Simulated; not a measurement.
# C5H6BF at 3 levels of theory: results, times and hardware

C5H6BF has 13 atoms, and is taken here as neutral and with spin multiplicity 1. A run at the CCSD(T)/def2-SVP level (128 basis functions) finished in 38 s, on 2 threads of an Intel Xeon at 2.7 GHz. Every run below took under a minute.

Neighbour distances include: C–F 1.34 Å, C–C 1.41 to 1.46 Å, B–C 1.74 Å, C–H 1.10 Å. Single points, run with an electronic-structure code. Hardware for each run: 2 threads of an Intel Xeon at 2.7 GHz.

| Method | Basis | Energy (hartree) | Correlation energy (hartree) | Wall time | Notes |
| --- | --- | --- | --- | --- | --- |
| MP2 | def2-TZVPP (301 functions) | −318.16023 | −1.16642 | 17 s | 7 frozen orbitals |
| CCSD(T) | def2-SVP (128 functions) | −317.65596 | −1.02312 | 38 s | 7 frozen orbitals |

No ratio is drawn from the two times, since the runs differ in settings.

Another geometry was used too. Neighbour distances include: C–F 1.34 Å, C–C 1.39 to 1.46 Å, B–C 1.72 Å, C–H 1.07 to 1.08 Å. Single point, computed with an electronic-structure code. Settings: def2-SVP (128 functions); no search from other starts. r²SCAN-D4 took 2.1 s on 2 threads of an Intel Xeon at 2.7 GHz. Result: energy −318.35891 hartree, HOMO–LUMO gap 3.52 eV.

The CCSD(T)/def2-SVP run was launched with `dft run input.yaml --threads 2 --pin off --max-ram 5220MiB --events-out events.jsonl --progress --plain --runs-dir runs`.

Times are wall-clock times, each measured once on a host shared with other jobs, which makes it rough. The times of the program are those of a development build of December 2026. Unless noted, its times include a search for a lower state from other starts. The results hold for the settings shown, and need not be converged.
